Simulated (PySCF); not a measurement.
# Timings for C6H7FO: LDA, HSE06 and more

C6H7FO (SMILES C=CC(=CC)C(=O)F) has 15 atoms, and is taken here as neutral and with spin multiplicity 1. An NMR calculation at the HSE06/6-311+G(2d,p) level (258 basis functions) finished in 76 s in PySCF, on 1 thread of an Arm Neoverse V1. Every run below took under five minutes.

Neighbour distances: C–F 1.37 Å, C–O 1.19 Å, C–C 1.33 to 1.48 Å, C–H 1.08 to 1.09 Å. NMR calculations, run with PySCF 2.14.0 (with in-house routines). Settings: density fitting. Each run used 1 thread of an Arm Neoverse V1.

| Method | Basis | Mean C shielding (ppm) | Mean H shielding (ppm) | HOMO–LUMO gap (eV) | Wall time | Notes |
| --- | --- | --- | --- | --- | --- | --- |
| LDA | pcSseg-1 (171 functions) | 54.0 | 26.64 | 3.45 | 27 s | also field gradients and a triplet excitation |
| HSE06 | 6-311+G(2d,p) (258 functions) | 64.6 | 27.39 | 4.60 | 76 s |  |
| PBE0 | pcSseg-1 (171 functions) | 61.8 | 27.14 | 5.43 | 21 s | also field gradients |

No ratio to LDA/pcSseg-1 is drawn for HSE06/6-311+G(2d,p) or PBE0/pcSseg-1, since the runs differ in settings.

Each time is the wall time of a single run on a host shared with other jobs, which makes it rough. Results belong to these settings; their convergence is not shown here.
